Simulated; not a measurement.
# How long does r²SCAN take for CHAlN?

CHAlN has 4 atoms, and is taken here with a charge of −1 and with spin multiplicity 1. A run at the r²SCAN-D4/def2-SVPD level (72 basis functions) needed 1.5 s, on 1 thread of an Arm Neoverse V1.

Neighbour distances: Al–N 1.92 Å, C–N 1.19 Å. No bond of normal length joins CAlN and H, which come within 2.06 Å. Single points, run with an electronic-structure code. Hardware for each run: 1 thread of an Arm Neoverse V1.

| Method | Basis | Energy (hartree) | Wall time | Notes |
| --- | --- | --- | --- | --- |
| r²SCAN-D4 | def2-SVPD (72 functions) | −335.63435 | 1.5 s | no search from other starts |
| HF | STO-3G (20 functions) | −330.43458 | 0.08 s |  |

No cost ratio is given, since the runs differ in settings.

The r²SCAN-D4/def2-SVPD run was launched with `dft run input.yaml --threads 1 --pin off --max-ram 2610MiB --events-out events.jsonl --progress --plain --runs-dir runs`.

Each time is the wall time of a single run on a shared host, where other jobs can slow it. The times of the program are those of a development build of December 2026. Unless noted, its times include a search for a lower state from other starts. The results hold for the settings shown, and need not be converged.
